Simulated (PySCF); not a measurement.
# C4H4BrCl2F at 2 levels of theory: results, times and hardware

C4H4BrCl2F (SMILES FC1C(Br)C1C(Cl)Cl) has 12 atoms, and is taken here as neutral and with spin multiplicity 1. A run at the PBE0/def2-SVP level (158 basis functions) finished in 5.6 s in PySCF, on 1 thread of an AMD EPYC 9R45 (Zen 5).

Neighbour distances include: C–Br 1.92 Å, C–Cl 1.78 Å, C–F 1.35 Å, C–C 1.50 to 1.51 Å. Single point, computed with PySCF 2.14.0 (with in-house routines). Settings: def2-SVP (158 functions); density fitting; continuum solvent, benzene. PBE0 took 5.6 s on 1 thread of an AMD EPYC 9R45 (Zen 5). Result: energy −3747.52473 hartree, HOMO–LUMO gap 7.51 eV, dipole 2.93 D.

The geometry is the same as above. NMR calculation, run with PySCF 2.14.0 (with in-house routines). Settings: pcSseg-1 (194 functions); density fitting; continuum solvent, benzene. KT3 took 12 s on 1 thread of an AMD EPYC 9R45 (Zen 5). Result: mean C shielding 124.6 ppm, mean H shielding 27.64 ppm, HOMO–LUMO gap 5.07 eV.

Times are wall-clock times, each measured once on a host shared with other jobs, which makes it rough. Results belong to these settings; their convergence is not shown here.
